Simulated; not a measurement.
# What PBE and r²SCAN cost for Be6S6

The system is an interface cell of composition Be6S6. A relaxation of the atoms and part of the cell at the r²SCAN level (12 atoms, 9×9×2 k mesh) needed 13 s, on 4 threads of an AMD EPYC 9R45 (Zen 5). Every run below took under a minute.

Starting cell: 12 atoms, edges of 3.442, 3.442 and 16.864 Å, angles of 90°, 90° and 120°. Relaxation of the atoms and part of the cell, computed with an electronic-structure code. Settings: plane waves to 500 eV with PAW (an earlier set); a 9×9×2 k mesh; no spin polarisation. r²SCAN took 13 s on 4 threads of an AMD EPYC 9R45 (Zen 5). Result: gap 4.04 eV.

Another structure of this composition, at the start: 12 atoms, edges of 3.448, 3.448 and 16.890 Å, angles of 90°, 90° and 120°. Relaxation of the atoms and part of the cell, computed with an electronic-structure code. Further output: fields on a grid. Settings: plane waves to 600 eV with PAW (an earlier set); a 9×9×2 k mesh; no spin polarisation. PBE took 50 s on 4 threads of an Arm Neoverse N1. Result: gap 3.58 eV.

The r²SCAN run was launched with `dft run input.yaml --threads 4 --pin off --max-ram 10240MiB --backend cpu --events-out ev --progress --plain --runs-dir out`.

Times are wall-clock times, each measured once on a shared host, where other jobs can slow it. The times of the program are those of a development build of December 2026. Gaps lie between the cell's highest filled and lowest empty level on the k mesh. Results belong to these settings; their convergence is not shown here.
